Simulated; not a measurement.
# What r²SCAN and CCSD(T) cost for C7H3N2P

C7H3N2P (SMILES N#Cc1ccpcc1C#N) has 13 atoms, and is taken here as neutral and with spin multiplicity 1. A run at the CCSD(T)/def2-SVP level (159 basis functions) finished in 95 s, on 2 threads of an Arm Neoverse V2. Every run below took under five minutes.

Neighbour distances: C–P 1.74 to 1.75 Å, C–N 1.16 Å, C–C 1.39 to 1.44 Å, C–H 1.09 Å. Single points, run with an electronic-structure code. Each run used 2 threads of an Arm Neoverse V2.
- MP2 (def2-TZVPP, 363 functions; 14 frozen orbitals): 25 s; energy −718.15181 hartree, correlation energy −1.58905 hartree
- CCSD(T) (def2-SVP, 159 functions; 14 frozen orbitals): 95 s; energy −717.42883 hartree, correlation energy −1.40769 hartree

No cost ratio is given, since the runs differ in settings.

Another geometry was used too. Neighbour distances: C–P 1.73 to 1.74 Å, C–N 1.15 Å, C–C 1.38 to 1.42 Å, C–H 1.08 Å. Single point, computed with an electronic-structure code. Settings: def2-SVP (159 functions); no search from other starts. r²SCAN-D4 took 3.9 s on 2 threads of an Arm Neoverse V2. Result: energy −718.72615 hartree, HOMO–LUMO gap 3.64 eV.

The CCSD(T)/def2-SVP run was launched with `dft run input.yaml --threads 2 --pin off --max-ram 5220MiB --events-out events.jsonl --progress --plain --runs-dir runs`.

Each time is the wall time of a single run on a host shared with other jobs, which makes it rough. The times of the program are those of a development build of December 2026. Unless noted, its times include a search for a lower state from other starts. Results belong to these settings; their convergence is not shown here.
